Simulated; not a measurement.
# The cost of calculations on Ge63H

The system is a supercell of composition Ge63H with a charge of +1 per cell. A run at the HSE06 level (64 atoms, 1×1×1 shifted k mesh) took 61 s, on one NVIDIA GB300 GPU and 8 threads of an Arm Neoverse V2.

Cell: 64 atoms, edges of 11.351 Å, angles of 90°, 22.85 Å³ per atom. Single points with forces, populations and analysis of states, computed with an electronic-structure code. Settings: a 1×1×1 shifted k mesh; no spin polarisation; symmetry off. Hardware for each run: one NVIDIA GB300 GPU and 8 threads of an Arm Neoverse V2.
- r²SCAN (plane waves to 500 eV with PAW): 7.6 s; gap 0.71 eV, largest force 0.436 eV/Å
- HSE06 (plane waves to 420 eV with PAW): 61 s; largest force 0.388 eV/Å

No cost ratio is given, since the runs differ in settings. At one k point in this cell, the results of HSE06 may be off.

The HSE06 run was launched with `dft run in.yaml --threads 8 --pin off --max-ram 118750MiB --runs-dir r --events-out ev --progress --plain --backend cuda --devices 0,`.

Each time is the wall time of a single run on a shared host, where other jobs can slow it. Other jobs may have used the GPU too. The times of the program are those of a development build of December 2026. Gaps lie between the cell's highest filled and lowest empty level on the k mesh. The results hold for the settings shown, and need not be converged.
